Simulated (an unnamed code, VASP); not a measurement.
# What PBE and r²SCAN cost for H13O6Cl

The system is a disordered cell of composition H13O6Cl. A run at the r²SCAN level (20 atoms, 1×1×1 k mesh) took 2.0 min in VASP, with 1 MPI rank on an Intel Xeon Platinum 8481C (Sapphire Rapids).

Starting cell: 20 atoms, edges of 6.334 Å, angles of 90°, 12.71 Å³ per atom. Relaxation of the atoms, run with the unnamed code. Settings: plane waves to 420 eV with PAW; a 1×1×1 k mesh; no spin polarisation; PBE-D3(BJ). Result: gap 4.23 eV.

Another structure of this composition: 20 atoms, edges of 6.136 Å, angles of 90°, 11.55 Å³ per atom. Single point with forces, stress and fields on a grid, run with VASP 6.6.1. Settings: plane waves to 580 eV with PAW (Cl, H, O); a 1×1×1 k mesh; no spin polarisation. r²SCAN took 2.0 min with 1 MPI rank on an Intel Xeon Platinum 8481C (Sapphire Rapids). Result: pressure 0.0 GPa, largest force 2.493 eV/Å.

The forces show that the atoms are well away from equilibrium. The time of r²SCAN includes a first step with PBE, which took 24 s.

Each step of the r²SCAN run was launched with `mpirun -np 1 vasp_gam > vasp.out`.

Each time is the wall time of a single run on a host shared with other jobs, which makes it rough. Gaps lie between the cell's highest filled and lowest empty level on the k mesh. The 1×1×1 mesh is coarse, and a denser one would cost more. The results hold for the settings shown, and need not be converged.
